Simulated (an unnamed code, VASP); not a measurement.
# What r²SCAN cost for Cs3MoN3

The system is a crystal of composition Cs3MoN3. A relaxation of cell and atoms at the r²SCAN+rVV10 level (7 atoms, 4×4×4 k mesh) took 28 s in the unnamed code, on 4 threads of an Arm Neoverse V1.

Starting cell: 7 atoms, space group Pm-3m, edges of 5.475 Å, angles of 90°, 23.45 Å³ per atom. Relaxation of cell and atoms, run with the unnamed code. Further output: fields on a grid. Settings: plane waves to 500 eV with PAW; a 4×4×4 k mesh; no spin polarisation. r²SCAN+rVV10 took 28 s on 4 threads of an Arm Neoverse V1. Result: relaxed volume 24.42 Å³/atom, no gap.

The cell is the same as at the start above. Single point, computed with VASP 6.6.1. Settings: plane waves to 600 eV with PAW (Cs_sv, Mo_sv, N); a 4×4×4 k mesh; no spin polarisation. PBEsol result: no gap, pressure 1.1 GPa.

The r²SCAN+rVV10 run was launched with `dft run input.yaml --threads 4 --pin off --max-ram 4608MiB --backend cpu --events-out ev --progress --plain --runs-dir out`.

Each time is the wall time of a single run on a host shared with other jobs, which makes it rough. The times of the unnamed code are those of a development build of December 2026. The results hold for the settings shown, and need not be converged.
